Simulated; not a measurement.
# How long does CCSD(T) take for C4H9ClGeO?

C4H9ClGeO (SMILES ClC1CCO[CH]1[GeH3]) has 16 atoms, and is taken here as neutral and with spin multiplicity 1. A run at the CCSD(T)/def2-SVP level (165 basis functions) took 2.7 min, on 2 threads of an Arm Neoverse V1. Every run below took under five minutes.

Neighbour distances include: Ge–C 1.98 Å, C–Cl 1.81 Å, C–O 1.41 to 1.42 Å, C–C 1.52 to 1.53 Å. Single points, computed with an electronic-structure code. Each one ran with 2 threads of an Arm Neoverse V1.

| Method | Basis | Energy (hartree) | Correlation energy (hartree) | Wall time | Notes |
| --- | --- | --- | --- | --- | --- |
| MP2 | def2-TZVPP (371 functions) | −2767.87675 | −1.36450 | 32 s | 19 frozen orbitals |
| CCSD(T) | def2-SVP (165 functions) | −2767.03468 | −1.20605 | 2.7 min | 19 frozen orbitals |

No cost ratio is given, since the runs differ in settings.

Another geometry was used too. Neighbour distances include: Ge–C 1.98 Å, C–Cl 1.77 Å, C–O 1.41 to 1.42 Å, C–C 1.53 Å. Single point, run with an electronic-structure code. Settings: def2-SVP (165 functions); no search from other starts. r²SCAN-D4 took 5.1 s on 2 threads of an Arm Neoverse V1. Result: energy −2769.49286 hartree, HOMO–LUMO gap 5.86 eV.

The CCSD(T)/def2-SVP run was launched with `dft run input.yaml --threads 2 --pin off --max-ram 5220MiB --events-out events.jsonl --progress --plain --runs-dir runs`.

Each time is the wall time of a single run on a shared host, where other jobs can slow it. The program was a development build of December 2026, and later builds may differ in speed. Unless noted, its times include a search for a lower state from other starts. Results belong to these settings; their convergence is not shown here.
